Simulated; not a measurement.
GeS: results and run times by method

GeS has 2 atoms, and is taken here with a charge of +1 and with spin multiplicity 4, which need not be its ground state. A run at the CCSDT(Q)/cc-pVTZ level (77 basis functions) needed 2.1 min, on 1 thread of an Arm Neoverse V1. Every run below took under five minutes.

Neighbour distances: Ge–S 2.27 Å. Single points, run with an electronic-structure code. Each run used 1 thread of an Arm Neoverse V1.

Method    Basis                      Energy (hartree)  Correlation energy (hartree)  Wall time  Notes
PBE       cc-pVTZ (77 functions)     −2474.33186       –                             22 s       unrestricted
r²SCAN    cc-pVTZ (77 functions)     −2474.77345       –                             60 s       unrestricted; also forces
HF        cc-pVTZ (77 functions)     −2472.60585       –                             6.5 s      unrestricted
B3LYP     cc-pVTZ (77 functions)     −2474.87910       –                             21 s       unrestricted
BHLYP     cc-pVTZ (77 functions)     −2474.80801       –                             9.0 s      unrestricted
r²SCANh   cc-pVTZ (77 functions)     −2474.76497       –                             54 s       unrestricted
B2PLYP    cc-pVTZ (77 functions)     −2474.28171       –                             12 s       19 frozen orbitals; unrestricted
MP2       def2-mTZVP (58 functions)  −2472.68119       −0.14085                      10 s       19 frozen orbitals; restricted open-shell; density fitting; also forces
RPA@PBE   cc-pVTZ (77 functions)     −2472.92707       −0.36240                      22 s       19 frozen orbitals; unrestricted
CCSD(T)   cc-pVTZ (77 functions)     −2472.81494       −0.21824                      64 s       19 frozen orbitals; unrestricted; also forces
CCSDT(Q)  cc-pVTZ (77 functions)     −2472.82053       −0.22383                      2.1 min    19 frozen orbitals; unrestricted

No ratio to PBE/cc-pVTZ is drawn for the higher levels, because of different settings or searches for a lower state. Some correlated runs don't start from the lowest Hartree–Fock determinant. CCSDT(Q)/cc-pVTZ lies 5.59 millihartree below CCSD(T)/cc-pVTZ.

The CCSDT(Q)/cc-pVTZ run was launched with:
    dft run in.yaml --threads 1 --pin off --events-out ev --progress --plain --max-ram 2393MiB

Times are wall-clock times, each measured once on a host shared with other jobs, which makes it rough. The program was a development build of December 2026, and later builds may differ in speed. Unless noted, its times include a search for a lower state from other starts. The results hold for the settings shown, and need not be converged.
